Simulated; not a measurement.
Ta3N5 at 3 levels of theory: results, times and hardware

The system is a periodic cell of composition Ta3N5. A run at the HSE06 level (96 atoms, 1×1×1 k mesh) finished in 1.8 min, on 8 threads of an Intel Xeon 6975P-C (Granite Rapids).

Cell: 96 atoms, space group Cmcm, edges of 11.632, 10.924 and 10.235 Å, angles of 90°, 90° and 110.8°, 12.67 Å³ per atom. Single points with forces and stress, run with an electronic-structure code. Settings: no spin polarisation.

Method  Basis                         k mesh         Gap (eV)  Pressure (GPa)  Largest force (eV/Å)  Wall time  Hardware
PBEsol  PAW (an earlier set), 420 eV  1×1×1 shifted  1.79      0.0             0.036                 5.9 s      8 threads, Intel Xeon 6975P-C (Granite Rapids)
r²SCAN  PAW (an earlier set), 500 eV  1×1×1          1.61      2.4             0.262                 8.7 s      8 threads, Intel Xeon 6975P-C (Granite Rapids)
HSE06   PAW (an earlier set), 420 eV  1×1×1          2.28      0.8             0.368                 1.8 min    8 threads, Intel Xeon 6975P-C (Granite Rapids)
HSE06   PAW (an earlier set), 420 eV  1×1×1          2.28      0.8             0.368                 41 s       1 × NVIDIA H100 + 4 threads, AMD EPYC 7R13 (Zen 3)

No ratio to PBEsol is drawn for r²SCAN, HSE06 (CPU) or HSE06 (GPU), since the runs differ in hardware or settings.

The HSE06 (CPU) run was launched with:
    dft run input.yaml --threads 8 --pin off --max-ram 19783MiB --backend cpu --events-out ev --progress --plain --runs-dir out

Each time is the wall time of a single run on a host shared with other jobs, which makes it rough. Other jobs may have used the GPU too. The times of the program are those of a development build of December 2026. Gaps are read on the k mesh, which can miss the band edges. Results belong to these settings; their convergence is not shown here.
